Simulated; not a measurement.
# The cost of calculations on C2HgN2

C2HgN2 has 5 atoms, and is taken here with a charge of +1 and with spin multiplicity 2. A run at the PBE0-D4/def2-TZVP level (167 basis functions) needed 33 s, on 4 threads of an Intel Xeon Platinum 8259CL (Cascade Lake), building on an earlier run.

Neighbour distances: Hg–C 2.03 Å, C–N 1.16 Å. Single points, run with an electronic-structure code. Settings: def2-TZVP (167 functions); unrestricted; no search from other starts; core potential; started from an earlier run. Each run used 4 threads of an Intel Xeon Platinum 8259CL (Cascade Lake).
- PBE-D4: 11 s; energy −338.62696 hartree
- r²SCAN-D4: 33 s; energy −338.76043 hartree
- PBE0-D4: 33 s; energy −338.56353 hartree

No ratio to PBE-D4 is drawn for r²SCAN-D4 or PBE0-D4, because of a start from an earlier run.

The PBE0-D4 run was launched with `dft run in.yaml --threads 4 --pin off --events-out ev --progress --plain --max-ram 3916MiB`.

Each time is the wall time of a single run on a shared host, where other jobs can slow it. The program was a development build of December 2026, and later builds may differ in speed. Results belong to these settings; their convergence is not shown here.
